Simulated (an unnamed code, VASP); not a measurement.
# Mg2ZnP2: results and run times by method

The system is a crystal of composition Mg2ZnP2. A relaxation of cell and atoms at the r²SCAN+rVV10 level (5 atoms, 8×8×8 k mesh) needed 1.9 min in the unnamed code, on 2 threads of an Arm Neoverse V1.

Starting cell: 5 atoms, space group Immm, edges of 6.757 Å, angles of 147.3°, 139.5° and 53.1°, 21.56 Å³ per atom. Relaxation of cell and atoms, run with the unnamed code. Settings: plane waves to 500 eV with PAW; an 8×8×8 k mesh; no spin polarisation. r²SCAN+rVV10 took 1.9 min on 2 threads of an Arm Neoverse V1. Result: relaxed volume 21.66 Å³/atom, gap 0.35 eV.

The cell is the same as at the start above. Single point with forces and stress, computed with VASP 6.6.1. Settings: plane waves to 600 eV with PAW (Mg, P, Zn); an 8×8×8 k mesh; no spin polarisation; PBEsol. Result: gap 0.02 eV, pressure 0.0 GPa, largest force 0.015 eV/Å.

The r²SCAN+rVV10 run was launched with `dft run input.yaml --threads 2 --pin off --max-ram 2211MiB --backend cpu --events-out ev --progress --plain --runs-dir out`.

Times are wall-clock times, each measured once on a host shared with other jobs, which makes it rough. The unnamed code was a development build of December 2026, and later builds may differ in speed. Gaps are read on the k mesh, which can miss the band edges. Results belong to these settings; their convergence is not shown here.
